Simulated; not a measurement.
# What PBEsol and HSE06 cost for MnSi48C47

The system is a supercell of composition MnSi48C47 with a charge of −1 per cell. A run at the HSE06 level (96 atoms, 1×1×1 shifted k mesh) finished in 87 s, on one NVIDIA H100 GPU and 2 threads of an AMD EPYC 7R13 (Zen 3). Every run below took under five minutes.

Cell: 96 atoms, edges of 9.234, 10.663 and 10.076 Å, angles of 90°, 10.33 Å³ per atom. Single point with forces, populations, fields on a grid and analysis of states, run with an electronic-structure code. Settings: plane waves to 420 eV with PAW; a 1×1×1 shifted k mesh; no spin polarisation; symmetry off. HSE06 took 87 s on one NVIDIA H100 GPU and 2 threads of an AMD EPYC 7R13 (Zen 3). Result: largest force 0.301 eV/Å.

At one k point in this cell, the results of HSE06 may be off.

Starting cell: 96 atoms, edges of 9.234, 10.663 and 10.076 Å, angles of 90°, 10.33 Å³ per atom. Its atoms' positions may differ from those above. Relaxation of the atoms, run with an electronic-structure code. Further output: populations and fields on a grid. Settings: plane waves to 420 eV with PAW; a 1×1×1 shifted k mesh; no spin polarisation; symmetry off. PBEsol took 53 s on one NVIDIA H100 GPU and 2 threads of an AMD EPYC 7R13 (Zen 3). Result: gap 0.83 eV.

The HSE06 run was launched with `dft run in.yaml --threads 2 --pin off --max-ram 20900MiB --runs-dir r --events-out ev --progress --plain --backend cuda --devices 0, --max-vram 18GiB`.

Each time is the wall time of a single run on a host shared with other jobs, which makes it rough. Other jobs may have used the GPU too. The times of the program are those of a development build of December 2026. Gaps lie between the cell's highest filled and lowest empty level on the k mesh. The results hold for the settings shown, and need not be converged.
